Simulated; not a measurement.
# CH3F3SSiZn: results and run times by method

CH3F3SSiZn (SMILES [CH3][Zn][S][Si](F)(F)F) has 10 atoms, and is taken here as neutral and with spin multiplicity 1. A run at the CCSD(T)/def2-TZVPP level (314 basis functions) needed 13 s, on one NVIDIA H100 GPU and 2 threads of an AMD EPYC 7R13 (Zen 3). Every run below took under a minute.

Neighbour distances include: Zn–S 2.21 Å, Zn–C 1.93 Å, Si–S 2.06 Å, Si–F 1.58 to 1.59 Å. Single points, computed with an electronic-structure code. Each run used one NVIDIA H100 GPU and 2 threads of an AMD EPYC 7R13 (Zen 3).

| Method | Basis | Energy (hartree) | Correlation energy (hartree) | HOMO–LUMO gap (eV) | Dipole (D) | Wall time | Notes |
| --- | --- | --- | --- | --- | --- | --- | --- |
| LDA | def2-TZVPP (314 functions) | −2799.30670 | – | 5.25 | – | 2.2 s |  |
| BLYP-D4 | def2-TZVPP (314 functions) | −2807.04242 | – | 5.16 | – | 2.4 s |  |
| B97M-V | def2-TZVPP (314 functions) | −2806.35250 | – | 5.80 | – | 2.7 s |  |
| r²SCAN-D4 | def2-TZVPP (314 functions) | −2806.78425 | – | 5.97 | 2.98 | 2.5 s | also forces |
| HSE06-D4 | def2-TZVPP (314 functions) | −2806.12233 | – | 6.62 | – | 2.4 s |  |
| PBE0-D4 | def2-TZVPP (314 functions) | −2806.15234 | – | 7.38 | – | 1.8 s |  |
| r²SCANh-D4 | def2-TZVPP (314 functions) | −2806.74751 | – | 6.71 | – | 2.3 s |  |
| B2PLYP | def2-TZVPP (314 functions) | −2806.27404 | – | – | – | 3.9 s | 23 frozen orbitals |
| MP2 | def2-QZVPP (558 functions) | −2804.60843 | −1.86125 | – | – | 4.5 s | 23 frozen orbitals |
| RPA@PBE | def2-TZVPP (314 functions) | −2805.04821 | −2.49439 | – | – | 4.0 s | 23 frozen orbitals |
| CCSD(T) | def2-TZVPP (314 functions) | −2804.41810 | −1.74982 | – | – | 13 s | 23 frozen orbitals |

No ratio to LDA/def2-TZVPP is drawn for the higher levels, because of different settings or a GPU on a shared host.

The CCSD(T)/def2-TZVPP run was launched with `dft run in.yaml --threads 2 --pin off --events-out ev --progress --plain --max-ram 22528MiB --backend cuda --devices 0, --max-vram 18GiB`.

Each time is the wall time of a single run on a host shared with other jobs, which makes it rough. Other jobs may have used the GPU too. The times of the program are those of a development build of December 2026. Unless noted, its times include a search for a lower state from other starts. Results belong to these settings; their convergence is not shown here.
